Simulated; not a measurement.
# The cost of calculations on C2H8BNNa

C2H8BNNa has 13 atoms, and is taken here with a charge of +1 and with spin multiplicity 1. A run at the CCSD(T)/def2-SVP level (111 basis functions) finished in 14 s, on 2 threads of an Arm Neoverse V1. Every run below took under a minute.

Neighbour distances include: Na–N 2.41 Å, Na–B 2.95 Å, B–N 1.45 Å, B–C 1.57 Å. Single points, run with an electronic-structure code. Each one ran with 2 threads of an Arm Neoverse V1.

| Method | Basis | Energy (hartree) | Correlation energy (hartree) | HOMO–LUMO gap (eV) | Wall time | Notes |
| --- | --- | --- | --- | --- | --- | --- |
| PBE0 | def2-TZVPD (255 functions) | −322.56659 | – | 7.25 | 9.6 s | also forces |
| MP2 | def2-TZVPP (268 functions) | −322.19245 | −0.83866 | – | 6.6 s | 5 frozen orbitals |
| CCSD(T) | def2-SVP (111 functions) | −321.74264 | −0.62098 | – | 14 s | 5 frozen orbitals |

No ratio to PBE0/def2-TZVPD is drawn for MP2/def2-TZVPP or CCSD(T)/def2-SVP, since the runs differ in settings.

The CCSD(T)/def2-SVP run was launched with `dft run input.yaml --threads 2 --pin off --max-ram 4350MiB --events-out events.jsonl --progress --plain --runs-dir runs`.

Each time is the wall time of a single run on a shared host, where other jobs can slow it. The program was a development build of December 2026, and later builds may differ in speed. Unless noted, its times include a search for a lower state from other starts. The results hold for the settings shown, and need not be converged.
